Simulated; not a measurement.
# How long does B2GP-PLYP take for CH3AlClF?

CH3AlClF has 7 atoms, and is taken here as neutral and with spin multiplicity 3, which need not be its ground state. A run at the B2GP-PLYP/def2-SVPD level (118 basis functions) took 5.5 s, on 2 threads of an Arm Neoverse V1. Every run below took under ten seconds.

Neighbour distances include: Al–Cl 2.41 Å, C–Cl 1.92 Å, Al–C 1.98 Å, C–F 1.34 Å. Single point, run with an electronic-structure code. Settings: def2-SVPD (118 functions); unrestricted. B2GP-PLYP (12 frozen orbitals) took 5.5 s on 2 threads of an Arm Neoverse V1. Result: energy −841.35544 hartree.

Another geometry was used too. Neighbour distances include: Al–Cl 2.41 Å, C–Cl 2.00 Å, Al–C 2.04 Å, C–F 1.31 Å. The geometry need not be a minimum. Single point with forces, run with an electronic-structure code. Settings: def2-SVPD (118 functions); unrestricted; density fitting. r²SCAN0-D3(BJ) took 7.5 s on 2 threads of an Arm Neoverse V1. Result: energy −841.73834 hartree, dipole 2.12 D.

The B2GP-PLYP run was launched with `dft run in.yaml --threads 2 --pin off --events-out ev --progress --plain --max-ram 4352MiB`.

Each time is the wall time of a single run on a shared host, where other jobs can slow it. The times of the program are those of a development build of December 2026. Unless noted, its times include a search for a lower state from other starts. The results hold for the settings shown, and need not be converged.
